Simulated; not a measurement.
# BSiHOF at 6 levels of theory: results, times and hardware

BSiHOF has 5 atoms, and is taken here with a charge of −1 and with spin multiplicity 1. A run at the CCSD(T)/def2-TZVPPD level (182 basis functions) took 58 s, on 2 threads of an Arm Neoverse V1. Every run below took under a minute.

Neighbour distances: Si–F 1.66 Å, Si–O 1.70 Å, B–Si 1.98 Å, O–H 0.96 Å. Single points, computed with an electronic-structure code. Settings: def2-TZVPPD (182 functions). Each run used 2 threads of an Arm Neoverse V1.

| Method | Energy (hartree) | Correlation energy (hartree) | HOMO–LUMO gap (eV) | Wall time | Notes |
| --- | --- | --- | --- | --- | --- |
| PBE-D4 | −489.72969 | – | – | 2.6 s |  |
| r²SCAN-D4 | −489.95973 | – | – | 4.7 s |  |
| B3LYP-D4 | −490.11594 | – | – | 3.2 s |  |
| PBE0-D4 | −489.74927 | – | 2.24 | 2.8 s |  |
| ωB97M-V | −490.01108 | – | – | 13 s |  |
| CCSD(T) | −489.30171 | −0.75448 | – | 58 s | 8 frozen orbitals |

On like hardware and at like settings, r²SCAN-D4 took about 1.8 times as long as PBE-D4, ωB97M-V about 4.8 times and CCSD(T) about 22 times. The highest filled level lies above zero in at least one run, where the extra charge is then held only by the finite basis.

The CCSD(T) run was launched with `dft run in.yaml --threads 2 --pin off --events-out ev --progress --plain --max-ram 4352MiB`.

Each time is the wall time of a single run on a shared host, where other jobs can slow it. The times of the program are those of a development build of December 2026. Unless noted, its times include a search for a lower state from other starts. Results belong to these settings; their convergence is not shown here.
